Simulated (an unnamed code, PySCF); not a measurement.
# What LDA and CCSD(T) cost for C2H9AlGe

C2H9AlGe (SMILES [CH3][Al]([CH3])[GeH3]) has 13 atoms, and is taken here as neutral and with spin multiplicity 1. A run at the CCSD(T)/def2-TZVPP level (278 basis functions) finished in 19 s in the unnamed code, on one NVIDIA H100 GPU and 2 threads of an AMD EPYC 7R13 (Zen 3).

Neighbour distances: Al–Ge 2.49 Å, Al–C 1.95 to 1.96 Å, Ge–H 1.54 to 1.55 Å, C–H 1.09 to 1.10 Å. Single points, run with the unnamed code. Each run used one NVIDIA H100 GPU and 2 threads of an AMD EPYC 7R13 (Zen 3).

| Method | Basis | Energy (hartree) | Correlation energy (hartree) | HOMO–LUMO gap (eV) | Dipole (D) | Wall time | Notes |
| --- | --- | --- | --- | --- | --- | --- | --- |
| LDA | def2-TZVPP (278 functions) | −2396.08936 | – | 3.88 | – | 19 s |  |
| revPBE-D4 | def2-TZVPP (278 functions) | −2400.89256 | – | 4.03 | – | 19 s |  |
| B97M-V | def2-TZVPP (278 functions) | −2400.66818 | – | 4.38 | – | 19 s |  |
| r²SCAN-D4 | def2-TZVPP (278 functions) | −2401.02166 | – | 4.47 | 1.61 | 21 s | also forces |
| CAM-B3LYP-D4 | def2-TZVPP (278 functions) | −2401.18993 | – | 8.00 | – | 14 s |  |
| HSE06-D4 | def2-TZVPP (278 functions) | −2400.62295 | – | 5.03 | – | 25 s |  |
| PBE0-D4 | def2-TZVPP (278 functions) | −2400.63485 | – | 5.79 | – | 17 s |  |
| PBE-QIDH | def2-TZVPP (278 functions) | −2400.20111 | – | – | – | 28 s | 16 frozen orbitals |
| MP2 | def2-QZVPP (543 functions) | −2399.35782 | −0.99820 | – | – | 25 s | 16 frozen orbitals |
| RPA@PBE | def2-TZVPP (278 functions) | −2399.46633 | −1.21879 | – | – | 9.1 s | 16 frozen orbitals |
| CCSD(T) | def2-TZVPP (278 functions) | −2399.09139 | −0.78483 | – | – | 19 s | 16 frozen orbitals |

No ratio to LDA/def2-TZVPP is drawn for the higher levels, because of different settings or a GPU on a shared host. A busy host probably lengthened these runs.

Neighbour distances: Al–Ge 2.49 Å, Al–C 1.95 to 1.96 Å, Ge–H 1.54 to 1.55 Å, C–H 1.09 to 1.10 Å. Single points with forces, run with PySCF 2.14.0. Hardware for each run: 1 thread of an Intel Xeon at 2.5 GHz (Skylake/Cascade Lake).

| Method | Basis | Energy (hartree) | HOMO–LUMO gap (eV) | Dipole (D) |
| --- | --- | --- | --- | --- |
| r²SCAN | 6-311G** (160 functions) | −2400.96474 | 4.47 | 1.65 |
| HF | def2-SVP (123 functions) | −2397.86939 | 11.10 | 1.68 |
| PBE0 | def2-SVP (123 functions) | −2400.19054 | 5.80 | 1.68 |

No ratio to r²SCAN/6-311G** is drawn for PBE0/def2-SVP, since the runs differ in settings.

The CCSD(T)/def2-TZVPP run was launched with `dft run in.yaml --threads 2 --pin off --events-out ev --progress --plain --max-ram 32768MiB --backend cuda --devices 0, --max-vram 18GiB`.

Times are wall-clock times, each measured once on a host shared with other jobs, which makes it rough. Other jobs may have used the GPU too. The times of the unnamed code are those of a development build of December 2026. Unless noted, its times include a search for a lower state from other starts. Results belong to these settings; their convergence is not shown here.
